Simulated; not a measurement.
# The cost of calculations on CH7B2Si

CH7B2Si has 11 atoms, and is taken here with a charge of +1 and with spin multiplicity 3, which need not be its ground state. A run at the PBE0/def2-TZVPD level (217 basis functions) finished in 5.4 s, on 2 threads of an Intel Xeon 6975P-C (Granite Rapids). Every run below took under ten seconds.

Neighbour distances include: Si–C 1.83 Å, B–Si 2.14 Å, B–C 1.46 to 1.64 Å, B–B 1.80 Å. Single point, computed with an electronic-structure code. Settings: def2-TZVPD (217 functions); unrestricted. PBE0 took 5.4 s on 2 threads of an Intel Xeon 6975P-C (Granite Rapids). Result: energy −380.81354 hartree.

Another geometry was used too. Neighbour distances include: Si–C 1.84 Å, B–Si 2.15 Å, B–C 1.47 to 1.65 Å, B–B 1.81 Å. Single point, computed with an electronic-structure code. Settings: def2-SVP (95 functions); unrestricted; no search from other starts. r²SCAN-D4 took 1.6 s on 2 threads of an Intel Xeon 6975P-C (Granite Rapids). Result: energy −380.77884 hartree.

The PBE0/def2-TZVPD run was launched with `dft run input.yaml --threads 2 --pin off --max-ram 4350MiB --events-out events.jsonl --progress --plain --runs-dir runs`.

Each time is the wall time of a single run on a shared host, where other jobs can slow it. The program was a development build of December 2026, and later builds may differ in speed. Unless noted, its times include a search for a lower state from other starts. Results belong to these settings; their convergence is not shown here.
